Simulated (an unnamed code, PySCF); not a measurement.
How long does CCSD(T) take for C4H8N2O?

C4H8N2O (SMILES CN=CC(=O)NC) has 15 atoms, and is taken here as neutral and with spin multiplicity 1. A run at the CCSD(T)/def2-SVP level (138 basis functions) took 29 s in the unnamed code, on 4 threads of an Arm Neoverse V1.

Neighbour distances include: C–O 1.23 Å, C–N 1.28 to 1.44 Å, C–C 1.51 Å, N–H 1.03 Å. Single points, computed with the unnamed code. Hardware for each run: 4 threads of an Arm Neoverse V1.

Method   Basis                       Energy (hartree)  Correlation energy (hartree)  Wall time  Notes
MP2      def2-TZVPP (329 functions)  −341.31413        −1.30163                      8.4 s      7 frozen orbitals
CCSD(T)  def2-SVP (138 functions)    −340.77382        −1.14881                      29 s       7 frozen orbitals

No ratio is drawn from the two times, since the runs differ in settings.

Another geometry was used too. Neighbour distances include: C–O 1.22 Å, C–N 1.26 to 1.44 Å, C–C 1.49 Å, N–H 1.01 Å. TDDFT calculation with polarisability, computed with PySCF 2.14.0 (with in-house routines). Settings: def2-SVPD (207 functions); density fitting; PBE0 (6 singlets and 2 triplets). Result: lowest singlet excitation 4.13 eV, HOMO–LUMO gap 5.88 eV.

Neighbour distances include: C–O 1.22 Å, C–N 1.26 to 1.44 Å, C–C 1.49 Å, N–H 1.01 Å. Single point, computed with the unnamed code. Settings: def2-SVP (138 functions); no search from other starts. r²SCAN-D4 took 1.6 s on 4 threads of an Arm Neoverse V1. Result: energy −341.51671 hartree.

The CCSD(T)/def2-SVP run was launched with:
    dft run input.yaml --threads 4 --pin off --max-ram 7830MiB --events-out events.jsonl --progress --plain --runs-dir runs

Each time is the wall time of a single run on a shared host, where other jobs can slow it. The times of the unnamed code are those of a development build of December 2026. Unless noted, its times include a search for a lower state from other starts. Results belong to these settings; their convergence is not shown here.
